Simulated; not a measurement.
# LiZnH: results and run times by method

LiZnH has 3 atoms, and is taken here as neutral and with spin multiplicity 1. A run at the PBE0-D4/def2-TZVPD level (77 basis functions) needed 1.9 s, on 1 thread of an Arm Neoverse V2.

Neighbour distances: Li–H 1.35 Å. No bond of normal length joins Zn and LiH, which come within 3.40 Å. Single point with forces, run with an electronic-structure code. Settings: def2-TZVPD (77 functions). CAM-B3LYP-D4 took 1.9 s on 1 thread of an Intel Xeon Platinum 8375C (Ice Lake). Result: energy −1787.56498 hartree, dipole 5.63 D.

Another geometry was used too. Neighbour distances: Li–H 1.80 Å. No bond of normal length joins Zn and LiH, which come within 3.06 Å. Single point with forces, computed with an electronic-structure code. Settings: def2-TZVPD (77 functions). PBE0-D4 took 1.9 s on 1 thread of an Arm Neoverse V2. Result: energy −1787.19623 hartree, dipole 6.90 D.

The PBE0-D4 run was launched with `dft run input.yaml --threads 1 --pin off --max-ram 2560MiB --backend cpu --events-out ev --progress --plain --runs-dir out`.

Times are wall-clock times, each measured once on a host shared with other jobs, which makes it rough. The program was a development build of December 2026, and later builds may differ in speed. Unless noted, its times include a search for a lower state from other starts. Results belong to these settings; their convergence is not shown here.
